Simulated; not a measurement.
# What LDA and CCSD(T) cost for CH9NSiSn

CH9NSiSn (SMILES [CH3][SnH2][NH][SiH3]) has 13 atoms, and is taken here as neutral and with spin multiplicity 1. A run at the CCSD(T)/def2-TZVPP level (280 basis functions) took 5.6 min, on 4 threads of an Arm Neoverse V1. Every run below took under ten minutes.

Neighbour distances include: Sn–N 2.03 Å, Sn–C 2.13 Å, Si–N 1.71 Å, Sn–H 1.71 Å. Single points, computed with an electronic-structure code. Hardware for each run: 4 threads of an Arm Neoverse V1.

| Method | Basis | Energy (hartree) | Correlation energy (hartree) | HOMO–LUMO gap (eV) | Dipole (D) | Wall time | Notes |
| --- | --- | --- | --- | --- | --- | --- | --- |
| LDA | def2-TZVPP (280 functions) | −599.73301 | – | 4.60 | – | 1.6 s | core potential |
| revPBE-D4 | def2-TZVPP (280 functions) | −602.09899 | – | 4.78 | – | 2.6 s | core potential |
| B97M-V | def2-TZVPP (280 functions) | −602.04685 | – | 5.28 | – | 14 s | core potential |
| r²SCAN-D4 | def2-TZVPP (280 functions) | −602.11969 | – | 5.38 | 1.47 | 6.5 s | core potential; also forces |
| HSE06-D4 | def2-TZVPP (280 functions) | −601.87831 | – | 6.08 | – | 4.1 s | core potential |
| PBE0-D4 | def2-TZVPP (280 functions) | −601.89348 | – | 6.84 | – | 4.1 s | core potential |
| r²SCAN0-D4 | def2-TZVPP (280 functions) | −602.07983 | – | 7.28 | – | 6.0 s | core potential |
| B2PLYP | def2-TZVPP (280 functions) | −601.70460 | – | – | – | 7.5 s | 11 frozen orbitals; core potential |
| MP2 | ANO-RCC-VTZP (288 functions) | −6562.34065 | −1.40287 | – | – | 54 s | no frozen orbitals; also forces |
| RPA@PBE | def2-TZVPP (280 functions) | −601.25777 | −1.41203 | – | – | 8.5 s | 11 frozen orbitals; core potential |
| CCSD(T) | def2-TZVPP (280 functions) | −600.84089 | −0.93488 | – | – | 5.6 min | 11 frozen orbitals; core potential |

On like hardware and at like settings, B2PLYP/def2-TZVPP took about 4.7 times as long as LDA/def2-TZVPP, RPA@PBE/def2-TZVPP about 5.3 times and CCSD(T)/def2-TZVPP about 210 times. No ratio to LDA/def2-TZVPP is drawn for r²SCAN-D4/def2-TZVPP or MP2/ANO-RCC-VTZP, since the runs differ in settings.

The CCSD(T)/def2-TZVPP run was launched with `dft run in.yaml --threads 4 --pin off --events-out ev --progress --plain --max-ram 10444MiB`.

Each time is the wall time of a single run on a shared host, where other jobs can slow it. The times of the program are those of a development build of December 2026. Unless noted, its times include a search for a lower state from other starts. Results belong to these settings; their convergence is not shown here.
